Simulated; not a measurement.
# How long does HSE06 take for Li8Nb8HO23?

The system is a supercell of composition Li8Nb8HO23. A run at the HSE06 level (40 atoms, 1×1×1 shifted k mesh) took 41 s, on 8 threads of an AMD EPYC 9R45 (Zen 5), building on an earlier run.

Cell: 40 atoms, edges of 5.550, 11.101 and 11.101 Å, angles of 55.7°, 10.90 Å³ per atom. Single points with forces, run with an electronic-structure code. Settings: a 1×1×1 shifted k mesh; spin-polarised; total moment held. Each run used 8 threads of an AMD EPYC 9R45 (Zen 5).
- PBE (plane waves to 550 eV with PAW (an earlier set)): 4.0 s; gap 0.29 eV, largest force 0.030 eV/Å, net moment 1.00 μB
- r²SCAN (plane waves to 500 eV with PAW (an earlier set)): 7.9 s; gap 0.46 eV, largest force 0.285 eV/Å, net moment 1.00 μB
- HSE06 (plane waves to 420 eV with PAW (an earlier set); started from an earlier run; also populations, field gradients and analysis of states): 41 s; gap 1.01 eV, largest force 0.898 eV/Å, net moment 1.00 μB

No ratio to PBE is drawn for r²SCAN or HSE06, since the runs differ in settings. At one k point in this cell, the results of HSE06 may be off.

The HSE06 run was launched with `dft run input.yaml --threads 8 --pin off --max-ram 18841MiB --backend cpu --events-out ev --progress --plain --runs-dir out`.

Times are wall-clock times, each measured once on a host shared with other jobs, which makes it rough. The times of the program are those of a development build of December 2026. With spin, its times can include a search for a lower state. Gaps lie between the cell's highest filled and lowest empty level on the k mesh. The 1×1×1 mesh is coarse, and a denser one would cost more. Results belong to these settings; their convergence is not shown here.
